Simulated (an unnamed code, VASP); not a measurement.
# PbGe2P4: results and run times by method

The system is a crystal of composition PbGe2P4. A relaxation of cell and atoms at the r²SCAN+rVV10 level (7 atoms, 8×8×8 k mesh) took 4.1 min in the unnamed code, on 4 threads of an Arm Neoverse V2.

Starting cell: 7 atoms, space group Amm2, edges of 3.255, 11.790 and 11.790 Å, angles of 16.6°, 90° and 90°, 18.46 Å³ per atom. Relaxation of cell and atoms, run with the unnamed code. Settings: plane waves to 500 eV with PAW; an 8×8×8 k mesh; no spin polarisation. r²SCAN+rVV10 took 4.1 min on 4 threads of an Arm Neoverse V2. Result: relaxed volume 18.80 Å³/atom, no gap.

The cell is the same as at the start above. Single point with forces, stress and fields on a grid, run with VASP 6.6.1. Settings: plane waves to 520 eV with PAW (Ge_d, P, Pb_d); a 6×6×6 k mesh; no spin polarisation. PBEsol result: no gap, pressure 0.0 GPa, largest force 0.014 eV/Å.

The r²SCAN+rVV10 run was launched with `dft run input.yaml --threads 4 --pin off --max-ram 4608MiB --backend cpu --events-out ev --progress --plain --runs-dir out`.

Each time is the wall time of a single run on a shared host, where other jobs can slow it. The unnamed code was a development build of December 2026, and later builds may differ in speed. The results hold for the settings shown, and need not be converged.
